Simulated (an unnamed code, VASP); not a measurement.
# IrCl3 at 2 levels of theory: results, times and hardware

The system is a crystal of composition IrCl3. A run at the r²SCAN level (8 atoms, 5×5×5 k mesh) needed 8.9 min in VASP, with 1 MPI rank on an AMD EPYC 7R13 (Zen 3).

Cell: 8 atoms, space group P6_3/mcm, edges of 6.245, 6.245 and 6.211 Å, angles of 90°, 90° and 120°, 26.22 Å³ per atom. Single point with forces, stress and fields on a grid, run with VASP 6.6.1. Settings: plane waves to 550 eV with PAW (Cl, Ir); a 5×5×5 k mesh; no spin polarisation. r²SCAN took 8.9 min with 1 MPI rank on an AMD EPYC 7R13 (Zen 3). Result: gap 1.87 eV, pressure 0.3 GPa, largest force 0.072 eV/Å.

The time of r²SCAN includes a first step with PBE, which took 2.2 min. A busy host probably lengthened the run of r²SCAN.

Another cell: 8 atoms, space group P6_3/mcm, edges of 6.284, 6.284 and 5.677 Å, angles of 90°, 90° and 120°, 24.27 Å³ per atom. Single point with forces, stress and fields on a grid, run with the unnamed code. Settings: plane waves to 420 eV with PAW; a 4×4×3 k mesh; no spin polarisation. PBE result: no gap, pressure −1.2 GPa, largest force 0.788 eV/Å.

The forces show that the atoms are well away from equilibrium.

Each step of the r²SCAN run was launched with `mpirun -np 1 vasp_std > vasp.out`.

Times are wall-clock times, each measured once on a shared host, where other jobs can slow it. The unnamed code was a development build of December 2026. Gaps are read on the k mesh, which can miss the band edges. The results hold for the settings shown, and need not be converged.
